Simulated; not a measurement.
# The cost of calculations on SnH

SnH has 2 atoms, and is taken here as neutral and with spin multiplicity 2. A run at the full CI/def2-TZVPD level (65 basis functions) finished in 16 s, on one NVIDIA H100 GPU and 2 threads of an AMD EPYC 7R13 (Zen 3). Every run below took under a minute.

Neighbour distances: Sn–H 1.81 Å. Single points, computed with an electronic-structure code. Settings: core potential.

| Method | Basis | Energy (hartree) | Correlation energy (hartree) | Wall time | Hardware | Notes |
| --- | --- | --- | --- | --- | --- | --- |
| PBE | def2-TZVPD (65 functions) | −214.84632 | – | 0.99 s | 1 thread, AMD EPYC 7R13 (Zen 3) | unrestricted |
| revPBE | def2-TZVPD (65 functions) | −214.90253 | – | 0.96 s | 1 thread, AMD EPYC 7R13 (Zen 3) | unrestricted |
| r²SCAN | def2-TZVPD (65 functions) | −214.92860 | – | 2.4 s | 1 thread, AMD EPYC 7R13 (Zen 3) | unrestricted |
| HF | def2-TZVPD (65 functions) | −213.90319 | – | 0.69 s | 1 thread, AMD EPYC 7R13 (Zen 3) | unrestricted |
| B3LYP | def2-TZVPD (65 functions) | −214.93060 | – | 1.2 s | 1 thread, AMD EPYC 7R13 (Zen 3) | unrestricted |
| PBE0 | def2-TZVPD (65 functions) | −214.85512 | – | 1.1 s | 1 thread, AMD EPYC 7R13 (Zen 3) | unrestricted |
| ωB97M-V | def2-TZVPD (65 functions) | −214.79939 | – | 3.7 s | 1 thread, AMD EPYC 7R13 (Zen 3) | unrestricted |
| B2PLYP | def2-TZVPD (65 functions) | −214.57134 | – | 1.6 s | 1 thread, AMD EPYC 7R13 (Zen 3) | 9 frozen orbitals; unrestricted |
| MP2 | def2-SVPD (40 functions) | −213.97916 | −0.08169 | 0.69 s | 1 thread, Arm Neoverse V2 | 4 frozen orbitals; unrestricted; also forces |
| RPA@PBE | def2-TZVPD (65 functions) | −214.04676 | −0.15927 | 1.7 s | 1 thread, AMD EPYC 7R13 (Zen 3) | 9 frozen orbitals; unrestricted |
| CCSD(T) | def2-TZVPD (65 functions) | −213.99038 | −0.08718 | 3.2 s | 1 thread, AMD EPYC 7R13 (Zen 3) | 9 frozen orbitals; unrestricted |
| CCSDT | def2-SVPD (40 functions) | −213.97666 | −0.07919 | 2.7 s | 1 thread, Arm Neoverse V2 | 9 frozen orbitals; unrestricted |
| CCSDT(Q) | def2-TZVPD (65 functions) | −213.99101 | −0.08781 | 17 s | 1 thread, AMD EPYC 7R13 (Zen 3) | 9 frozen orbitals; unrestricted |
| CCSDTQ | def2-TZVPD (65 functions) | −213.99080 | −0.09125 | 14 s | 1 × NVIDIA H100 + 2 threads, AMD EPYC 7R13 (Zen 3) | 9 frozen orbitals; restricted open-shell |
| full CI | def2-TZVPD (65 functions) | −213.99077 | – | 16 s | 1 × NVIDIA H100 + 2 threads, AMD EPYC 7R13 (Zen 3) | 9 frozen orbitals; restricted open-shell |

No ratio to PBE/def2-TZVPD is drawn for the higher levels, because of different hardware or settings or searches for a lower state. CCSDT(Q)/def2-TZVPD lies 0.63 millihartree below CCSD(T)/def2-TZVPD.

The full CI/def2-TZVPD run was launched with `dft run in.yaml --threads 2 --pin off --events-out ev --progress --plain --max-ram 49920MiB --backend cuda --devices 0, --max-vram 37GiB`.

Times are wall-clock times, each measured once on a shared host, where other jobs can slow it. Other jobs may have used the GPU too. The times of the program are those of a development build of December 2026. Unless noted, its times include a search for a lower state from other starts. Results belong to these settings; their convergence is not shown here.
